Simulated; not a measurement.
# Timings for CoZn47O48: PBEsol and HSE06

The system is a supercell of composition CoZn47O48 with a charge of +1 per cell. A run at the HSE06 level (96 atoms, 1×1×1 shifted k mesh) needed 71 s, on one NVIDIA GB200 GPU and 8 threads of an Arm Neoverse V2. Every run below took under five minutes.

Cell: 96 atoms, edges of 9.690, 11.189 and 10.429 Å, angles of 90°, 11.78 Å³ per atom. Single point with forces, populations and analysis of states, computed with an electronic-structure code. Settings: plane waves to 420 eV with PAW; a 1×1×1 shifted k mesh; no spin polarisation; symmetry off. HSE06 took 71 s on one NVIDIA GB200 GPU and 8 threads of an Arm Neoverse V2. Result: gap 2.38 eV, largest force 1.014 eV/Å.

The forces show that the atoms are well away from equilibrium.

Starting cell: 96 atoms, edges of 9.690, 11.189 and 10.429 Å, angles of 90°, 11.78 Å³ per atom. Its atoms' positions may differ from those above. Relaxation of the atoms, run with an electronic-structure code. Further output: populations. Settings: plane waves to 420 eV with PAW; a 1×1×1 shifted k mesh; spin-polarised; symmetry off. PBEsol took 8.3 s on one NVIDIA GB200 GPU and 8 threads of an Arm Neoverse V2. Result: no gap, net moment 4.00 μB.

The HSE06 run was launched with `dft run in.yaml --threads 8 --pin off --max-ram 118750MiB --runs-dir r --events-out ev --progress --plain --backend cuda --devices 0, --max-vram 170GiB`.

Each time is the wall time of a single run on a shared host, where other jobs can slow it. Other jobs may have used the GPU too. The program was a development build of December 2026, and later builds may differ in speed. With spin, its times can include a search for a lower state. Gaps lie between the cell's highest filled and lowest empty level on the k mesh. The 1×1×1 mesh is coarse, and a denser one would cost more. The results hold for the settings shown, and need not be converged.
